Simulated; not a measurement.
# Timings for C3H13AlO4Ti: PBE, CCSD(T) and more

C3H13AlO4Ti has 22 atoms, and is taken here as neutral and with spin multiplicity 1. A run at the CCSD(T)/def2-TZVPP level took 49 s, on one NVIDIA H100 GPU and 4 threads of an AMD EPYC 7R13 (Zen 3).

Neighbour distances include: Ti–Al 3.34 Å, Ti–O 1.76 to 1.89 Å, Al–O 1.97 Å, Al–C 1.98 to 2.00 Å. Single points, computed with an electronic-structure code. Settings: def2-TZVPP. Hardware for each run: one NVIDIA H100 GPU and 4 threads of an AMD EPYC 7R13 (Zen 3).

| Method | Energy (hartree) | Dipole (D) | Wall time | Notes |
| --- | --- | --- | --- | --- |
| PBE-D4 | −1514.58708 | 5.03 | 2.2 s | also forces |
| r²SCAN-D4 | −1515.15204 | 5.13 | 2.6 s | also forces |
| B3LYP-D4 | −1515.49348 | 5.17 | 2.3 s | also forces |
| PBE0-D4 | −1514.62869 | 5.13 | 2.6 s | also forces |
| ωB97M-V | −1515.15846 | 5.22 | 3.7 s | also forces |
| B2PLYP | −1514.81898 | – | 4.9 s |  |
| MP2 | −1513.43467 | – | 2.1 s |  |
| CCSD(T) | −1513.57502 | – | 49 s |  |

No ratio to PBE-D4 is drawn for the higher levels, because of different settings or a GPU on a shared host.

Times are wall-clock times, each measured once on a shared host, where other jobs can slow it. Other jobs may have used the GPU too. The times of the program are those of a development build of December 2026. Unless noted, its times include a search for a lower state from other starts. The results hold for the settings shown, and need not be converged.
